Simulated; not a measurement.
# What r²SCAN and CCSD(T) cost for C5H7FSi

C5H7FSi (SMILES CC1=CC=C[SiH]1F) has 14 atoms, and is taken here as neutral and with spin multiplicity 1. A run at the CCSD(T)/def2-SVP level (137 basis functions) finished in 31 s, on 2 threads of an Intel Xeon Platinum 8259CL (Cascade Lake).

Neighbour distances include: Si–F 1.63 Å, Si–C 1.86 to 1.88 Å, C–C 1.36 to 1.49 Å, Si–H 1.49 Å. Single points, computed with an electronic-structure code. Each one ran with 2 threads of an Intel Xeon Platinum 8259CL (Cascade Lake).

| Method | Basis | Energy (hartree) | Correlation energy (hartree) | Wall time | Notes |
| --- | --- | --- | --- | --- | --- |
| MP2 | def2-TZVPP (326 functions) | −583.11813 | −1.16691 | 18 s | 11 frozen orbitals |
| CCSD(T) | def2-SVP (137 functions) | −582.53343 | −1.02921 | 31 s | 11 frozen orbitals |

No cost ratio is given, since the runs differ in settings.

Another geometry was used too. Neighbour distances include: Si–F 1.62 Å, Si–C 1.88 to 1.90 Å, C–C 1.34 to 1.49 Å, Si–H 1.45 Å. Single point, run with an electronic-structure code. Settings: def2-SVP (137 functions); no search from other starts. r²SCAN-D4 took 3.3 s on 2 threads of an Intel Xeon Platinum 8259CL (Cascade Lake). Result: energy −583.60471 hartree, HOMO–LUMO gap 3.14 eV.

The CCSD(T)/def2-SVP run was launched with `dft run input.yaml --threads 2 --pin off --max-ram 5220MiB --events-out events.jsonl --progress --plain --runs-dir runs`.

Times are wall-clock times, each measured once on a host shared with other jobs, which makes it rough. The program was a development build of December 2026, and later builds may differ in speed. Unless noted, its times include a search for a lower state from other starts. Results belong to these settings; their convergence is not shown here.
